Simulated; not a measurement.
# C2H7InO3 at 2 levels of theory: results, times and hardware

C2H7InO3 has 13 atoms, and is taken here as neutral and with spin multiplicity 1. A run at the r²SCAN-D4/def2-SVP level (131 basis functions) needed 5.4 s, on 2 threads of an Intel Xeon at 2.5 GHz (Skylake/Cascade Lake). Every run below took under ten seconds.

Neighbour distances include: In–O 2.00 to 2.44 Å, In–C 2.67 Å, C–O 1.37 to 1.42 Å, In–H 1.70 Å. Single points, run with an electronic-structure code. Hardware for each run: 2 threads of an Intel Xeon at 2.5 GHz (Skylake/Cascade Lake).

| Method | Basis | Energy (hartree) | Wall time | Notes |
| --- | --- | --- | --- | --- |
| r²SCAN-D4 | def2-SVP (131 functions) | −495.89576 | 5.4 s | no search from other starts; core potential |
| HF | STO-3G (59 functions) | −5983.32558 | 1.8 s |  |

No ratio is drawn from the two times, since the runs differ in settings.

The r²SCAN-D4/def2-SVP run was launched with `dft run input.yaml --threads 2 --pin off --max-ram 4350MiB --events-out events.jsonl --progress --plain --runs-dir runs`.

Times are wall-clock times, each measured once on a shared host, where other jobs can slow it. The program was a development build of December 2026, and later builds may differ in speed. Unless noted, its times include a search for a lower state from other starts. The results hold for the settings shown, and need not be converged.
